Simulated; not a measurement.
# Hg2C2N2O: results and run times by method

The system is a periodic cell of composition Hg2C2N2O. A run at the r²SCAN level (28 atoms, 2×8×5 k mesh) took 4.4 min, on 2 threads of an Arm Neoverse V2. Every run below took under ten minutes.

Starting cell: 28 atoms, space group Pnma, edges of 18.830, 3.880 and 7.070 Å, angles of 90°, 18.45 Å³ per atom. Relaxation of the atoms, run with an electronic-structure code. Further output: populations and field gradients. Settings: plane waves to 420 eV with PAW; a 2×8×5 k mesh; no spin polarisation. PBE took 9.5 min on 2 threads of an Arm Neoverse V2. Result: gap 3.29 eV.

Cell: 28 atoms, space group Pnma, edges of 18.830, 3.880 and 7.070 Å, angles of 90°, 18.45 Å³ per atom. Single point with forces, stress, populations, fields on a grid and field gradients, computed with an electronic-structure code. Settings: plane waves to 500 eV with PAW; a 2×8×5 k mesh; no spin polarisation. r²SCAN took 4.4 min on 2 threads of an Arm Neoverse V2. Result: gap 3.67 eV, pressure −0.8 GPa, largest force 0.788 eV/Å.

The forces show that the atoms are well away from equilibrium.

The r²SCAN run was launched with `dft run input.yaml --threads 2 --pin off --max-ram 5120MiB --backend cpu --events-out ev --progress --plain --runs-dir out`.

Times are wall-clock times, each measured once on a shared host, where other jobs can slow it. The times of the program are those of a development build of December 2026. Gaps are read on the k mesh, which can miss the band edges. The results hold for the settings shown, and need not be converged.
